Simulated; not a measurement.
# InAl3As4 at 2 levels of theory: results, times and hardware

The system is a periodic cell of composition InAl3As4. A run at the HSE06 level (64 atoms, 1×1×1 shifted k mesh) needed 91 s, on one NVIDIA H100 GPU and 4 threads of an AMD EPYC 7R13 (Zen 3).

Cell: 64 atoms, edges of 11.543 Å, angles of 90°, 24.03 Å³ per atom. Single point with forces, populations, fields on a grid and analysis of states, run with an electronic-structure code. Settings: plane waves to 420 eV with PAW; a 1×1×1 shifted k mesh; no spin polarisation; symmetry off. HSE06 took 91 s on one NVIDIA H100 GPU and 4 threads of an AMD EPYC 7R13 (Zen 3). Result: gap 2.60 eV, largest force 0.039 eV/Å.

Starting cell: 64 atoms, space group P1, edges of 11.555 Å, angles of 90°, 24.11 Å³ per atom. Relaxation of the atoms and part of the cell, computed with an electronic-structure code. Further output: populations. Settings: plane waves to 420 eV with PAW; a 1×1×1 shifted k mesh; no spin polarisation; symmetry off. PBEsol took 35 s on one NVIDIA H100 GPU and 4 threads of an AMD EPYC 7R13 (Zen 3). Result: relaxed volume 24.03 Å³/atom, gap 1.82 eV.

The HSE06 run was launched with `dft run in.yaml --threads 4 --pin off --max-ram 61750MiB --runs-dir r --events-out ev --progress --plain --backend cuda --devices 0, --max-vram 37GiB`.

Times are wall-clock times, each measured once on a host shared with other jobs, which makes it rough. Other jobs may have used the GPU too. The times of the program are those of a development build of December 2026. Gaps are read on the k mesh, which can miss the band edges. The results hold for the settings shown, and need not be converged.
